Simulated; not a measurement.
# In15HO24 at 3 levels of theory: results, times and hardware

The system is a supercell of composition In15HO24 with a charge of −1 per cell. A run at the HSE06 level (40 atoms, 1×1×1 shifted k mesh) needed 4.4 min, on 8 threads of an Intel Xeon Platinum 8488C (Sapphire Rapids), building on an earlier run.

Cell: 40 atoms, edges of 8.910 Å, angles of 109.5°, 13.61 Å³ per atom. Single points with forces, computed with an electronic-structure code. Settings: a 1×1×1 shifted k mesh; spin-polarised; total moment held. Each run used 8 threads of an Intel Xeon Platinum 8488C (Sapphire Rapids).

| Method | Basis | Gap (eV) | Largest force (eV/Å) | Net moment (μB) | Wall time | Notes |
| --- | --- | --- | --- | --- | --- | --- |
| PBE | PAW (an earlier set), 550 eV | 0.02 | 0.053 | 1.00 | 11 s |  |
| r²SCAN | PAW (an earlier set), 500 eV | 0.04 | 0.387 | 1.00 | 16 s |  |
| HSE06 | PAW (an earlier set), 420 eV | 0.65 | 1.416 | 1.00 | 4.4 min | started from an earlier run; also populations, field gradients and analysis of states |

No ratio to PBE is drawn for r²SCAN or HSE06, since the runs differ in settings. At one k point in this cell, the results of HSE06 may be off.

The HSE06 run was launched with `dft run input.yaml --threads 8 --pin off --max-ram 19783MiB --backend cpu --events-out ev --progress --plain --runs-dir out`.

Each time is the wall time of a single run on a shared host, where other jobs can slow it. The program was a development build of December 2026, and later builds may differ in speed. With spin, its times can include a search for a lower state. Gaps lie between the cell's highest filled and lowest empty level on the k mesh. The 1×1×1 mesh is coarse, and a denser one would cost more. Results belong to these settings; their convergence is not shown here.
